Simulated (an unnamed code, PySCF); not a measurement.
What PBE and CCSD cost for GeSiH6S

GeSiH6S (SMILES [SiH3][S][GeH3]) has 9 atoms, and is taken here as neutral and with spin multiplicity 1. A run at the CCSD/cc-pVDZ level (93 basis functions) needed 15 s in PySCF, on 1 thread of an Intel Xeon at 2.7 GHz.

Neighbour distances: Ge–S 2.23 Å, Si–S 2.13 Å, Ge–H 1.53 to 1.54 Å, Si–H 1.48 to 1.49 Å. Single points, computed with PySCF 2.14.0.

Method     Basis                      Energy (hartree)  Correlation energy (hartree)  HOMO–LUMO gap (eV)  Dipole (D)  Wall time  Hardware                                             Notes
PBE        def2-TZVP (158 functions)  −2767.69676       –                             5.07                1.08        96 s       1 thread, Intel Xeon at 2.7 GHz                      also forces
HF         def2-SVP (98 functions)    −2764.87927       –                             13.44               1.47        11 s       1 thread, Intel Xeon at 2.7 GHz                      also forces
B3LYP      6-31G** (98 functions)     −2768.08890       –                             6.50                1.50        51 s       1 thread, Intel Xeon at 2.7 GHz                      also forces
PBE0       def2-SVP (98 functions)    −2767.31682       –                             7.27                1.32        34 s       1 thread, Intel Xeon at 2.7 GHz                      also forces
MP2        def2-SVP (98 functions)    −2765.34857       −0.46930                      –                   –           2.9 s      1 thread, Arm Neoverse V1                            19 frozen orbitals
G₀W₀@BP86  def2-SVP (98 functions)    –                 –                             10.86               –           26 s       1 thread, Intel Xeon Platinum 8259CL (Cascade Lake)
CCSD       cc-pVDZ (93 functions)     −2765.74015       −0.41384                      –                   –           15 s       1 thread, Intel Xeon at 2.7 GHz                      19 frozen orbitals

On like hardware and at like settings, PBE0/def2-SVP took about 3.2 times as long as HF/def2-SVP. No ratio to HF/def2-SVP is drawn for the other higher levels, since the runs differ in hardware or settings. The GW gap is that between quasiparticle levels.

The geometry is the same as above. Single points with forces, run with the unnamed code. Each run used 1 thread of an Arm Neoverse V1.

Method  Basis                      Energy (hartree)  Correlation energy (hartree)  HOMO–LUMO gap (eV)  Dipole (D)  Notes
PBE     def2-TZVP (158 functions)  −2767.69676       –                             5.07                1.08
HF      def2-SVP (98 functions)    −2764.87927       –                             13.44               1.47
PBE0    def2-SVP (98 functions)    −2767.31682       –                             7.27                1.32
CCSD    cc-pVDZ (93 functions)     −2765.74015       −0.41384                      –                   –           19 frozen orbitals

The CCSD/cc-pVDZ (PySCF) run was launched with:
    OMP_NUM_THREADS=1 python input.py

Each time is the wall time of a single run on a shared host, where other jobs can slow it. The results hold for the settings shown, and need not be converged.
